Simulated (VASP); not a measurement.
# Timings for MgZr6O16: PBE and PBE0

The system is a supercell of composition MgZr6O16 with a charge of −4 per cell. A run at the PBE0 level (23 atoms, 1×1×1 k mesh) finished in 3.4 min in VASP, with 1 MPI rank on an Intel Xeon. Every run below took under five minutes.

Cell: 23 atoms, edges of 7.358 Å, angles of 121°, 121° and 88.2°, 12.05 Å³ per atom. Single points with forces and stress, run with VASP 6.6.1. Settings: plane waves to 520 eV with PAW (Mg, O, Zr_sv); a 1×1×1 k mesh; no spin polarisation. Each run used 1 MPI rank on an Intel Xeon.

| Method | Largest force (eV/Å) | Wall time | Notes |
| --- | --- | --- | --- |
| PBE | 0.222 | 71 s |  |
| PBE0 | 0.785 | 3.4 min | PRECFOCK = Fast; also fields on a grid |

No ratio is drawn from the two times, since the runs differ in settings. The time of PBE0 includes a first step with PBE, which took 50 s.

Each step of the PBE0 run was launched with `mpirun -np 1 vasp_gam > vasp.out`.

Each time is the wall time of a single run on a shared host, where other jobs can slow it. The 1×1×1 mesh is coarse, and a denser one would cost more. Results belong to these settings; their convergence is not shown here.
